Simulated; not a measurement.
# What PBE and RPA@PBE cost for MoH4

MoH4 has 5 atoms, and is taken here as neutral and with spin multiplicity 9, which need not be its ground state. A run at the RPA@PBE/def2-SVP level (51 basis functions) finished in 16 s, on 1 thread of an Arm Neoverse V2.

Neighbour distances: Mo–H 1.80 Å. Single points, computed with an electronic-structure code. Settings: def2-SVP (51 functions); core potential. Each run used 1 thread of an Arm Neoverse V2.

| Method | Energy (hartree) | Correlation energy (hartree) | Wall time | Notes |
| --- | --- | --- | --- | --- |
| PBE | −70.09579 | – | 10 s | unrestricted |
| revPBE | −70.14126 | – | 10 s | unrestricted |
| r²SCAN | −70.12962 | – | 26 s | unrestricted; also forces |
| HF | −69.45136 | – | 1.8 s | unrestricted |
| B3LYP | −70.10601 | – | 6.5 s | unrestricted |
| ωB97M-V | −69.95720 | – | 29 s | unrestricted; also forces |
| ωB97X-V | −70.01058 | – | 28 s | unrestricted |
| B2PLYP | −69.87505 | – | 7.0 s | 4 frozen orbitals; unrestricted |
| MP2 | −69.54925 | −0.10158 | 2.6 s | 4 frozen orbitals; restricted open-shell; also forces |
| RPA@PBE | −69.69133 | −0.26306 | 16 s | 4 frozen orbitals; unrestricted |

No ratio to PBE is drawn for the higher levels, because of different settings or searches for a lower state.

The RPA@PBE run was launched with `dft run in.yaml --threads 1 --pin off --events-out ev --progress --plain --max-ram 2393MiB`.

Times are wall-clock times, each measured once on a host shared with other jobs, which makes it rough. The program was a development build of December 2026, and later builds may differ in speed. Unless noted, its times include a search for a lower state from other starts. Results belong to these settings; their convergence is not shown here.
